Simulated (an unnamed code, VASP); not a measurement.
What r²SCAN cost for Si6C6

The system is an interface cell of composition Si6C6. A relaxation of the atoms and part of the cell at the r²SCAN level (12 atoms, 12×12×2 k mesh) needed 14 s in the unnamed code, on one NVIDIA H100 GPU and 2 threads of an AMD EPYC 7R13 (Zen 3).

Starting cell: 12 atoms, edges of 3.081, 3.081 and 15.092 Å, angles of 90°, 90° and 120°. Relaxation of the atoms and part of the cell, computed with the unnamed code. Settings: plane waves to 500 eV with PAW (an earlier set); a 12×12×2 k mesh; no spin polarisation. r²SCAN took 14 s on one NVIDIA H100 GPU and 2 threads of an AMD EPYC 7R13 (Zen 3). Result: gap 2.39 eV.

Another structure of this composition: 12 atoms, edges of 3.097, 3.097 and 15.184 Å, angles of 90°, 90° and 120°. Single point with forces and stress, computed with VASP 6.6.1. Settings: plane waves to 520 eV with PAW (C, Si); a 12×12×2 k mesh; no spin polarisation; PBE. Result: gap 2.03 eV.

Times are wall-clock times, each measured once on a host shared with other jobs, which makes it rough. Other jobs may have used the GPU too. The unnamed code was a development build of December 2026, and later builds may differ in speed. Gaps lie between the cell's highest filled and lowest empty level on the k mesh. Results belong to these settings; their convergence is not shown here.
